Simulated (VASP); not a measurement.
# How long does HSE06 take for Mg9Cd7O16?

The system is a periodic cell of composition Mg9Cd7O16. A run at the HSE06 level (64 atoms, 1×1×1 k mesh) finished in 8.4 min in VASP, on one NVIDIA H100 GPU and 4 MPI ranks on an AMD EPYC 7R13 (Zen 3). Every run below took under ten minutes.

Cell: 64 atoms, space group P1, edges of 8.918 Å, angles of 90°, 11.08 Å³ per atom. Single points with forces and stress, computed with VASP 6.6.1. Settings: no spin polarisation.

| Method | Basis | k mesh | Gap (eV) | Pressure (GPa) | Largest force (eV/Å) | Wall time | Hardware | Notes |
| --- | --- | --- | --- | --- | --- | --- | --- | --- |
| PBEsol | PAW (Cd, Mg, O), 600 eV | 1×1×1 shifted | 3.34 | 0.5 | 0.112 | 5.4 min | 1 MPI rank, Intel Xeon (Emerald Rapids) |  |
| HSE06 | PAW (Cd, Mg, O), 520 eV | 1×1×1 | 2.15 | 0.5 | 0.196 | 8.4 min | 1 × NVIDIA H100 + 4 MPI ranks, AMD EPYC 7R13 (Zen 3) | PRECFOCK = Fast; also fields on a grid |

No ratio is drawn from the two times, since the runs differ in hardware and settings. The time of HSE06 includes a first step with PBE, which took 2.1 min.

Each step of the HSE06 run was launched with `mpirun -np 4 vasp_gam > vasp.out`.

Each time is the wall time of a single run on a shared host, where other jobs can slow it. Other jobs may have used the GPU too. Gaps are read on the k mesh, which can miss the band edges. The 1×1×1 mesh is coarse, and a denser one would cost more. The results hold for the settings shown, and need not be converged.
